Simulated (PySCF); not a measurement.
# What BLYP and M06-2X cost for C5H12O2P

C5H12O2P (SMILES C=P([O-])(O)C(C)CC) has 20 atoms, and is taken here with a charge of −1 and with spin multiplicity 1. A run at the M06-2X/ma-def2-SVP level (208 basis functions) finished in 61 s in PySCF, on 1 thread of an Arm Neoverse N1. Every run below took under five minutes.

Neighbour distances include: P–O 1.51 to 1.66 Å, C–P 1.75 to 1.88 Å, C–C 1.52 Å, O–H 0.96 Å. Single points, run with PySCF 2.14.0 (with in-house routines). Settings: density fitting. Hardware for each run: 1 thread of an Arm Neoverse N1.

| Method | Basis | Energy (hartree) | HOMO–LUMO gap (eV) | Wall time |
| --- | --- | --- | --- | --- |
| BLYP-D3(BJ) | pcseg-1 (176 functions) | −689.40940 | 3.23 | 70 s |
| B97-2 | pcseg-1 (176 functions) | −689.40669 | 5.15 | 14 s |
| M06-2X | ma-def2-SVP (208 functions) | −689.07161 | 5.37 | 61 s |

No ratio to BLYP-D3(BJ)/pcseg-1 is drawn for B97-2/pcseg-1 or M06-2X/ma-def2-SVP, since the runs differ in settings. The highest filled level lies above zero in at least one run, where the extra charge is then held only by the finite basis.

Each time is the wall time of a single run on a host shared with other jobs, which makes it rough. The results hold for the settings shown, and need not be converged.
